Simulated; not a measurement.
# Timings for C2H3OS: PBE, CCSD(T) and more

C2H3OS (SMILES CC([O-])=S) has 7 atoms, and is taken here with a charge of −1 and with spin multiplicity 1. A run at the CCSD(T)/def2-TZVPPD level (216 basis functions) needed 93 s, on 2 threads of an Intel Xeon Platinum 8259CL (Cascade Lake).

Neighbour distances: C–S 1.73 Å, C–O 1.23 Å, C–C 1.53 Å, C–H 1.09 Å. Single points, run with an electronic-structure code. Settings: def2-TZVPPD (216 functions). Hardware for each run: 2 threads of an Intel Xeon Platinum 8259CL (Cascade Lake).
- PBE-D4: 3.5 s; energy −551.22993 hartree
- r²SCAN-D4: 6.5 s; energy −551.46284 hartree
- B3LYP-D4: 4.7 s; energy −551.60283 hartree
- PBE0-D4: 4.3 s; energy −551.26086 hartree, HOMO–LUMO gap 4.67 eV
- ωB97M-V: 13 s; energy −551.49305 hartree
- CCSD(T) (8 frozen orbitals): 93 s; energy −550.79893 hartree, correlation energy −0.81278 hartree

With matching settings and hardware, r²SCAN-D4 took about 1.9 times as long as PBE-D4, ωB97M-V about 3.6 times and CCSD(T) about 27 times.

The CCSD(T) run was launched with `dft run in.yaml --threads 2 --pin off --events-out ev --progress --plain --max-ram 4352MiB`.

Times are wall-clock times, each measured once on a host shared with other jobs, which makes it rough. The times of the program are those of a development build of December 2026. Unless noted, its times include a search for a lower state from other starts. The results hold for the settings shown, and need not be converged.
